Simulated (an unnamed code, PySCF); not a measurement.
C2H10BNO at 7 levels of theory: results, times and hardware

C2H10BNO (SMILES CCO[BH2-][NH3+]) has 15 atoms, and is taken here as neutral and with spin multiplicity 1.

Neighbour distances include: C–O 1.39 Å, B–O 1.42 Å, C–C 1.51 Å, B–N 1.69 Å. NMR calculations, computed with PySCF 2.14.0 (with in-house routines). Settings: pcSseg-1 (135 functions); density fitting.

Method  Mean C shielding (ppm)  Mean H shielding (ppm)  HOMO–LUMO gap (eV)  Wall time  Hardware
B97-D   134.2                   28.98                   4.91                16 s       1 thread, Arm Neoverse V1
PBE     134.8                   28.75                   4.74                17 s       1 thread, Arm Neoverse V1
B3LYP   134.5                   28.99                   6.54                11 s       1 thread, Arm Neoverse V1
PBE0    140.9                   28.89                   7.17                10 s       1 thread, Arm Neoverse V2

At the same numerical settings on the same kind of machine, B3LYP took about 0.63 times as long as PBE. A ratio under one can come from fewer iterations or a quieter host. No ratio to PBE is drawn for PBE0, since the runs differ in hardware.

Another geometry was used too. Neighbour distances include: C–O 1.40 Å, B–O 1.44 Å, C–C 1.52 Å, B–N 1.65 Å. Single points, computed with the unnamed code. Hardware for each run: 2 threads of an Intel Xeon at 2.7 GHz.

Method   Basis                       Energy (hartree)  Correlation energy (hartree)  Notes
MP2      def2-TZVPP (295 functions)  −236.62768        −0.94158                      5 frozen orbitals
CCSD(T)  def2-SVP (120 functions)    −236.25845        −0.84179                      5 frozen orbitals

Another geometry was used too. Neighbour distances include: C–O 1.39 Å, B–O 1.47 Å, C–C 1.53 Å, B–N 1.65 Å. Single point, computed with the unnamed code. Settings: def2-SVP (120 functions); no search from other starts. r²SCAN-D4 result: energy −236.77566 hartree.

The CCSD(T)/def2-SVP run was launched with:
    dft run input.yaml --threads 2 --pin off --max-ram 4350MiB --events-out events.jsonl --progress --plain --runs-dir runs

Each time is the wall time of a single run on a host shared with other jobs, which makes it rough. Results belong to these settings; their convergence is not shown here.
